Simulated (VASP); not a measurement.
Timings for MnO2: PBE, r²SCAN and more

The system is a sheet of composition MnO2. A run at the r²SCAN level (3 atoms, 12×12×1 k mesh) finished in 17 min in VASP, with 1 MPI rank on an Intel Xeon 6975P-C (Granite Rapids).

Cell: 3 atoms, edges of 2.877, 2.877 and 28.157 Å, angles of 90°, 90° and 120°. Single points with forces, stress and populations, computed with VASP 6.6.1. Settings: a 12×12×1 k mesh; spin-polarised.

Method  Basis                   Gap (eV)  Largest force (eV/Å)  Net moment (μB)  Wall time  Hardware                                         Notes
PBE     PAW (Mn_pv, O), 520 eV  1.07      0.089                 3.00             6.2 min    1 MPI rank, AMD EPYC 9R14 (Zen 4)
RPBE    PAW (Mn_pv, O), 520 eV  1.19      0.401                 3.00             6.0 min    1 MPI rank, AMD EPYC 9R14 (Zen 4)
r²SCAN  PAW (Mn_pv, O), 580 eV  2.19      0.274                 3.00             17 min     1 MPI rank, Intel Xeon 6975P-C (Granite Rapids)  also fields on a grid

No ratio to PBE is drawn for r²SCAN, since the runs differ in hardware and settings. The time of r²SCAN includes a first step with PBE, which took 4.4 min.

Each step of the r²SCAN run was launched with:
    mpirun -np 1 vasp_std > vasp.out

Times are wall-clock times, each measured once on a host shared with other jobs, which makes it rough. Gaps are read on the k mesh, which can miss the band edges. The results hold for the settings shown, and need not be converged.
